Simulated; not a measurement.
# Timings for C4H4BrFO3: r²SCAN, CCSD(T) and more

C4H4BrFO3 (SMILES O=C(O)C1OCC1(F)Br) has 13 atoms, and is taken here as neutral and with spin multiplicity 1. A run at the CCSD(T)/def2-SVP level (164 basis functions) took 2.1 min, on 4 threads of an Arm Neoverse V1.

Neighbour distances include: C–Br 1.93 Å, C–F 1.34 Å, C–O 1.20 to 1.43 Å, C–C 1.52 to 1.54 Å. Single points, computed with an electronic-structure code. Hardware for each run: 4 threads of an Arm Neoverse V1.
- MP2 (def2-TZVPP, 352 functions; 17 frozen orbitals): 19 s; energy −3052.26358 hartree, correlation energy −1.85602 hartree
- CCSD(T) (def2-SVP, 164 functions; 17 frozen orbitals): 2.1 min; energy −3051.07891 hartree, correlation energy −1.56181 hartree

No cost ratio is given, since the runs differ in settings.

Another geometry was used too. Neighbour distances include: C–Br 1.94 Å, C–F 1.35 Å, C–O 1.20 to 1.43 Å, C–C 1.53 to 1.54 Å. Single point, computed with an electronic-structure code. Settings: def2-SVP (164 functions); no search from other starts. r²SCAN-D4 took 2.7 s on 4 threads of an Arm Neoverse V1. Result: energy −3053.55253 hartree.

The CCSD(T)/def2-SVP run was launched with `dft run input.yaml --threads 4 --pin off --max-ram 7830MiB --events-out events.jsonl --progress --plain --runs-dir runs`.

Times are wall-clock times, each measured once on a host shared with other jobs, which makes it rough. The program was a development build of December 2026, and later builds may differ in speed. Unless noted, its times include a search for a lower state from other starts. The results hold for the settings shown, and need not be converged.
